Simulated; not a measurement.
# The cost of calculations on SiO2

The system is a crystal of composition SiO2. A run at the HSE06 level (6 atoms, 6×6×2 k mesh) took 2.5 min, on 1 thread of an AMD EPYC 9R45 (Zen 5). Every run below took under five minutes.

Cell: 6 atoms, space group P6_3mc, edges of 2.687, 2.687 and 9.170 Å, angles of 90°, 90° and 120°, 9.56 Å³ per atom. Single points, computed with an electronic-structure code. Settings: no spin polarisation. Each one ran with 1 thread of an AMD EPYC 9R45 (Zen 5).
- PBE-D3(BJ) (plane waves to 420 eV with PAW; 12×12×4 mesh; also forces, stress, bands on a path, DOS, Bader charges, populations and fields on a grid): 55 s; gap 6.16 eV, pressure 0.0 GPa, largest force 0.000 eV/Å
- r²SCAN (plane waves to 500 eV with PAW; 12×12×4 mesh; started from an earlier run; also analysis of states): 7.8 s; gap 7.01 eV
- HSE06 (plane waves to 420 eV with PAW; 6×6×2 mesh; also forces, stress, bands on a path, DOS, populations and fields on a grid): 2.5 min; gap 8.14 eV, pressure −6.2 GPa, largest force 0.722 eV/Å

No ratio to PBE-D3(BJ) is drawn for r²SCAN or HSE06, since the runs differ in settings.

Starting cell: 6 atoms, space group P6_3mc, edges of 2.679, 2.679 and 10.661 Å, angles of 90°, 90° and 120°, 11.04 Å³ per atom. Relaxation of cell and atoms, run with an electronic-structure code. Settings: plane waves to 500 eV with PAW; a 12×12×2 k mesh; no spin polarisation. r²SCAN+rVV10 took 75 s on 2 threads of an Intel Xeon Platinum 8488C (Sapphire Rapids). Result: relaxed volume 9.32 Å³/atom, gap 7.23 eV.

The HSE06 run was launched with `dft run input.yaml --threads 1 --pin off --max-ram 2560MiB --backend cpu --events-out ev --progress --plain --runs-dir out`.

Times are wall-clock times, each measured once on a host shared with other jobs, which makes it rough. The times of the program are those of a development build of December 2026. Gaps are read on the k mesh, which can miss the band edges. Results belong to these settings; their convergence is not shown here.
